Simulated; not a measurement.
# The cost of calculations on Zn2O2

Zn2O2 has 4 atoms, and is taken here as neutral and with spin multiplicity 5, which need not be its ground state. A run at the RPA@PBE/def2-TZVP level (158 basis functions) took 11 s, on 2 threads of an Arm Neoverse V1, building on an earlier run. Every run below took under a minute.

Neighbour distances: Zn–Zn 2.90 Å, Zn–O 2.05 Å, O–O 1.29 Å. Single points, computed with an electronic-structure code. Settings: unrestricted; no search from other starts. Each one ran with 2 threads of an Arm Neoverse V1.

| Method | Basis | Energy (hartree) | Correlation energy (hartree) | Wall time | Notes |
| --- | --- | --- | --- | --- | --- |
| BLYP-D4 | def2-TZVP (158 functions) | −3709.23257 | – | 12 s | started from an earlier run |
| PBE-D4 | def2-TZVP (158 functions) | −3708.38755 | – | 12 s | started from an earlier run |
| r²SCAN-D4 | def2-TZVP (158 functions) | −3708.96860 | – | 16 s | started from an earlier run |
| HF | STO-3G (46 functions) | −3662.58893 | – | 2.6 s |  |
| B3LYP-D4 | def2-TZVP (158 functions) | −3709.16129 | – | 11 s | started from an earlier run |
| HSE06-D4 | def2-TZVP (158 functions) | −3708.40034 | – | 9.5 s | started from an earlier run |
| PBE0-D4 | def2-TZVP (158 functions) | −3708.40942 | – | 11 s | started from an earlier run |
| B2PLYP | def2-TZVP (158 functions) | −3708.35297 | – | 13 s | 20 frozen orbitals; started from an earlier run |
| MP2 | def2-TZVP (158 functions) | −3706.42552 | −1.22577 | 6.5 s | 20 frozen orbitals; started from an earlier run |
| RPA@PBE | def2-TZVP (158 functions) | −3706.76698 | −1.68881 | 11 s | 20 frozen orbitals; started from an earlier run |

No ratio to PBE-D4/def2-TZVP is drawn for the higher levels, because of a start from an earlier run. ⟨S²⟩ of the unrestricted determinant reaches 7.53, against 6.00 for a pure spin state.

The RPA@PBE/def2-TZVP run was launched with `dft run in.yaml --threads 2 --pin off --events-out ev --progress --plain --max-ram 4352MiB`.

Times are wall-clock times, each measured once on a host shared with other jobs, which makes it rough. The program was a development build of December 2026, and later builds may differ in speed. The results hold for the settings shown, and need not be converged.
